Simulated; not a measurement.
# C3H8ClNSi2: results and run times by method

C3H8ClNSi2 (SMILES CN[SiH2]C#C[SiH2]Cl) has 15 atoms, and is taken here as neutral and with spin multiplicity 1. A run at the CCSD(T)/def2-SVP level (150 basis functions) needed 50 s, on 2 threads of an Intel Xeon at 2.7 GHz.

Neighbour distances include: Si–Cl 2.07 Å, Si–N 1.72 Å, Si–C 1.82 to 1.86 Å, C–N 1.45 Å. Single points, computed with an electronic-structure code. Each run used 2 threads of an Intel Xeon at 2.7 GHz.
- MP2 (def2-TZVPP, 362 functions; 19 frozen orbitals): 26 s; energy −1211.33149 hartree, correlation energy −1.11136 hartree
- CCSD(T) (def2-SVP, 150 functions; 19 frozen orbitals): 50 s; energy −1210.63977 hartree, correlation energy −0.98459 hartree

No cost ratio is given, since the runs differ in settings.

Another geometry was used too. Neighbour distances include: Si–Cl 2.03 Å, Si–N 1.72 Å, Si–C 1.85 Å, C–N 1.44 Å. Single point, run with an electronic-structure code. Settings: def2-SVP (150 functions); no search from other starts. r²SCAN-D4 took 3.3 s on 2 threads of an Intel Xeon at 2.7 GHz. Result: energy −1212.44038 hartree, HOMO–LUMO gap 4.19 eV.

The CCSD(T)/def2-SVP run was launched with `dft run input.yaml --threads 2 --pin off --max-ram 5220MiB --events-out events.jsonl --progress --plain --runs-dir runs`.

Times are wall-clock times, each measured once on a shared host, where other jobs can slow it. The program was a development build of December 2026, and later builds may differ in speed. Unless noted, its times include a search for a lower state from other starts. Results belong to these settings; their convergence is not shown here.
